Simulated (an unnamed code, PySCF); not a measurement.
# C7H6OS: results and run times by method

C7H6OS (SMILES O=Cc1ccccc1S) has 15 atoms, and is taken here as neutral and with spin multiplicity 1. A run at the CCSD(T)/def2-SVP level (160 basis functions) took 70 s in the unnamed code, on 4 threads of an Arm Neoverse V1.

Neighbour distances include: C–S 1.75 Å, C–O 1.22 Å, C–C 1.37 to 1.45 Å, S–H 1.34 Å. NMR calculations with field gradients and a triplet excitation, run with PySCF 2.14.0 (with in-house routines). Settings: density fitting.
- PW91 (6-31++G**, 202 functions): mean C shielding 58.5 ppm, mean H shielding 23.19 ppm, HOMO–LUMO gap 2.64 eV
- PBE0 (pcSseg-1, 190 functions): mean C shielding 39.0 ppm, mean H shielding 23.09 ppm, HOMO–LUMO gap 4.44 eV

Another geometry was used too. Neighbour distances include: C–S 1.75 Å, C–O 1.22 Å, C–C 1.39 to 1.46 Å, S–H 1.37 Å. Single points, computed with the unnamed code. Each run used 4 threads of an Arm Neoverse V1.
- MP2 (def2-TZVPP, 374 functions; 13 frozen orbitals): 21 s; energy −742.59440 hartree, correlation energy −1.50671 hartree
- CCSD(T) (def2-SVP, 160 functions; 13 frozen orbitals): 70 s; energy −741.89292 hartree, correlation energy −1.32563 hartree

No cost ratio is given, since the runs differ in settings.

Another geometry was used too. Neighbour distances include: C–S 1.76 Å, C–O 1.20 Å, C–C 1.38 to 1.46 Å, S–H 1.33 Å. Single point, computed with the unnamed code. Settings: def2-SVP (160 functions); no search from other starts. r²SCAN-D4 took 3.3 s on 4 threads of an Arm Neoverse V1. Result: energy −743.16714 hartree.

The CCSD(T)/def2-SVP run was launched with `dft run input.yaml --threads 4 --pin off --max-ram 7830MiB --events-out events.jsonl --progress --plain --runs-dir runs`.

Times are wall-clock times, each measured once on a host shared with other jobs, which makes it rough. The times of the unnamed code are those of a development build of December 2026. Unless noted, its times include a search for a lower state from other starts. The results hold for the settings shown, and need not be converged.
